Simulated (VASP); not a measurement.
# Co14Al at 2 levels of theory: results, times and hardware

The system is a slab of composition Co14Al. A run at the r²SCAN level (15 atoms, 9×9×1 k mesh) took 1.7 h in VASP, with 1 MPI rank on an Intel Xeon (Emerald Rapids).

Cell: 15 atoms, edges of 4.289, 4.289 and 19.993 Å, angles of 90°, 90° and 120°. Single point with forces, stress and populations, computed with VASP 6.6.1. Settings: plane waves to 580 eV with PAW (Al, Co); a 9×9×1 k mesh; spin-polarised. r²SCAN took 1.7 h with 1 MPI rank on an Intel Xeon (Emerald Rapids). Result: no gap, largest force 0.009 eV/Å, net moment 24.32 μB.

The time of r²SCAN includes a first step with PBE, which took 38 min.

Another structure of this composition: 15 atoms, edges of 4.322, 4.322 and 20.054 Å, angles of 90°, 90° and 120°. Single point with forces, stress and populations, run with VASP 6.6.1. Settings: plane waves to 520 eV with PAW (Al, Co); a 6×6×1 k mesh; spin-polarised. PBE took 16 min with 1 MPI rank on an AMD EPYC (Zen 5). Result: no gap, largest force 0.022 eV/Å, net moment 21.94 μB.

Each step of the r²SCAN run was launched with `mpirun -np 1 vasp_std > vasp.out`.

Times are wall-clock times, each measured once on a shared host, where other jobs can slow it. Results belong to these settings; their convergence is not shown here.
